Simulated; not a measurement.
# What r²SCAN and CCSD(T) cost for C3H6CaO

C3H6CaO has 11 atoms, and is taken here as neutral and with spin multiplicity 1. A run at the CCSD(T)/def2-SVP level (110 basis functions) took 29 s, on 2 threads of an Arm Neoverse V1. Every run below took under a minute.

Neighbour distances include: Ca–O 2.16 Å, Ca–C 2.37 to 2.76 Å, C–O 1.33 Å, C–C 1.48 Å. Single points, run with an electronic-structure code. Each one ran with 2 threads of an Arm Neoverse V1.

| Method | Basis | Energy (hartree) | Correlation energy (hartree) | Wall time | Notes |
| --- | --- | --- | --- | --- | --- |
| MP2 | def2-TZVPP (244 functions) | −869.72516 | −1.01496 | 17 s | 9 frozen orbitals |
| CCSD(T) | def2-SVP (110 functions) | −869.25325 | −0.85166 | 29 s | 9 frozen orbitals |

No cost ratio is given, since the runs differ in settings.

Another geometry was used too. Neighbour distances include: Ca–O 2.07 Å, Ca–C 2.56 to 2.95 Å, C–O 1.29 Å, C–C 1.47 Å. Single point, computed with an electronic-structure code. Settings: def2-SVP (110 functions); no search from other starts. r²SCAN-D4 took 3.0 s on 2 threads of an Arm Neoverse V1. Result: energy −870.32911 hartree.

The CCSD(T)/def2-SVP run was launched with `dft run input.yaml --threads 2 --pin off --max-ram 4350MiB --events-out events.jsonl --progress --plain --runs-dir runs`.

Each time is the wall time of a single run on a shared host, where other jobs can slow it. The times of the program are those of a development build of December 2026. Unless noted, its times include a search for a lower state from other starts. Results belong to these settings; their convergence is not shown here.
